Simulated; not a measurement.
# Timings for C2H5GaOSe: PBE, CCSD(T) and more

C2H5GaOSe has 10 atoms, and is taken here as neutral and with spin multiplicity 1. A run at the CCSD(T)/def2-TZVPP level (259 basis functions) needed 9.0 s, on one NVIDIA H100 GPU and 2 threads of an AMD EPYC 7R13 (Zen 3).

Neighbour distances: C–Se 1.88 to 1.94 Å, C–O 1.21 Å, Ga–H 1.67 Å, C–H 1.09 to 1.10 Å. No bond of normal length joins C2H4OSe and GaH, which come within 2.42 Å. Single points, run with an electronic-structure code.

| Method | Basis | Energy (hartree) | Correlation energy (hartree) | HOMO–LUMO gap (eV) | Dipole (D) | Wall time | Hardware | Notes |
| --- | --- | --- | --- | --- | --- | --- | --- | --- |
| PBE-D4 | def2-TZVPP (259 functions) | −4480.05387 | – | 1.48 | 4.36 | 6.5 s | 2 threads, AMD EPYC 7R13 (Zen 3) | also forces |
| r²SCAN-D4 | def2-TZVPP (259 functions) | −4480.77029 | – | 1.86 | 4.43 | 9.5 s | 2 threads, AMD EPYC 7R13 (Zen 3) | also forces |
| B3LYP-D4 | def2-TZVPP (259 functions) | −4480.98755 | – | 3.05 | 4.37 | 12 s | 2 threads, AMD EPYC 7R13 (Zen 3) | also forces |
| PBE0-D4 | def2-TZVPP (259 functions) | −4480.16764 | – | 3.42 | – | 7.5 s | 2 threads, AMD EPYC 7R13 (Zen 3) |  |
| ωB97M-V | def2-TZVPP (259 functions) | −4480.57418 | – | 7.62 | 4.24 | 25 s | 2 threads, AMD EPYC 7R13 (Zen 3) | also forces |
| B2PLYP | def2-TZVPP (259 functions) | −4480.01295 | – | – | – | 14 s | 2 threads, AMD EPYC 7R13 (Zen 3) | 21 frozen orbitals |
| MP2 | def2-QZVPP (499 functions) | −4478.36284 | −1.64460 | – | – | 10 s | 1 × NVIDIA H100 + 2 threads, AMD EPYC 7R13 (Zen 3) | 21 frozen orbitals |
| CCSD(T) | def2-TZVPP (259 functions) | −4477.74900 | −1.12535 | – | – | 9.0 s | 1 × NVIDIA H100 + 2 threads, AMD EPYC 7R13 (Zen 3) | 21 frozen orbitals |

On like hardware and at like settings, r²SCAN-D4/def2-TZVPP took about 1.5 times as long as PBE-D4/def2-TZVPP, and ωB97M-V/def2-TZVPP about 3.8 times. No ratio to PBE-D4/def2-TZVPP is drawn for some of the others, since the runs differ in hardware or settings.

The CCSD(T)/def2-TZVPP run was launched with `dft run in.yaml --threads 2 --pin off --events-out ev --progress --plain --max-ram 32768MiB --backend cuda --devices 0, --max-vram 18GiB`.

Times are wall-clock times, each measured once on a host shared with other jobs, which makes it rough. Other jobs may have used the GPU too. The program was a development build of December 2026, and later builds may differ in speed. Unless noted, its times include a search for a lower state from other starts. Results belong to these settings; their convergence is not shown here.
